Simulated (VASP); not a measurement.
# The cost of calculations on LaCu2SnS4

The system is a crystal of composition LaCu2SnS4. A run at the PBE0 level (8 atoms, 2×2×2 k mesh) took 28 min in VASP, with 1 MPI rank on an Intel Xeon.

Cell: 8 atoms, space group I222, edges of 6.265 Å, angles of 112.3°, 101.2° and 115.2°, 23.29 Å³ per atom. Single points with forces and stress, run with VASP 6.6.1. Settings: no spin polarisation.

| Method | Basis | k mesh | Gap (eV) | Pressure (GPa) | Largest force (eV/Å) | Wall time | Hardware |
| --- | --- | --- | --- | --- | --- | --- | --- |
| PBE | PAW (Cu, La, S, Sn_d), 600 eV | 5×5×5 | none | −1.2 | 2.151 | 6.0 min | 1 MPI rank, Intel Xeon Platinum 8488C (Sapphire Rapids) |
| PBE0 | PAW (Cu, La, S, Sn_d), 520 eV | 2×2×2 | none | −3.1 | 1.557 | 28 min | 1 MPI rank, Intel Xeon |

No ratio is drawn from the two times, since the runs differ in hardware and settings. The forces show that the atoms are well away from equilibrium. The time of PBE0 includes a first step with PBE, which took 58 s.

Each step of the PBE0 run was launched with `mpirun -np 1 vasp_std > vasp.out`.

Times are wall-clock times, each measured once on a host shared with other jobs, which makes it rough. The 2×2×2 mesh is coarse, and a denser one would cost more. The results hold for the settings shown, and need not be converged.
